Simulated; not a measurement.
# BeSe: results and run times by method

The system is a periodic cell of composition BeSe. A run at the HSE06 level (64 atoms, 1×1×1 k mesh) took 32 s, on one NVIDIA GB300 GPU and 8 threads of an Arm Neoverse V2. Every run below took under a minute.

Cell: 64 atoms, space group F-43m, edges of 10.276 Å, angles of 90°, 16.95 Å³ per atom. Single points with forces, populations and analysis of states, computed with an electronic-structure code. Settings: a 1×1×1 k mesh; no spin polarisation. Each run used one NVIDIA GB300 GPU and 8 threads of an Arm Neoverse V2.

| Method | Basis | Gap (eV) | Wall time |
| --- | --- | --- | --- |
| r²SCAN | PAW, 500 eV | 3.08 | 6.2 s |
| HSE06 | PAW, 420 eV | 3.46 | 32 s |

No cost ratio is given, since the runs differ in settings.

The HSE06 run was launched with `dft run in.yaml --threads 8 --pin off --max-ram 118750MiB --runs-dir r --events-out ev --progress --plain --backend cuda --devices 0,`.

Each time is the wall time of a single run on a host shared with other jobs, which makes it rough. Other jobs may have used the GPU too. The program was a development build of December 2026, and later builds may differ in speed. Gaps are read on the k mesh, which can miss the band edges. Results belong to these settings; their convergence is not shown here.
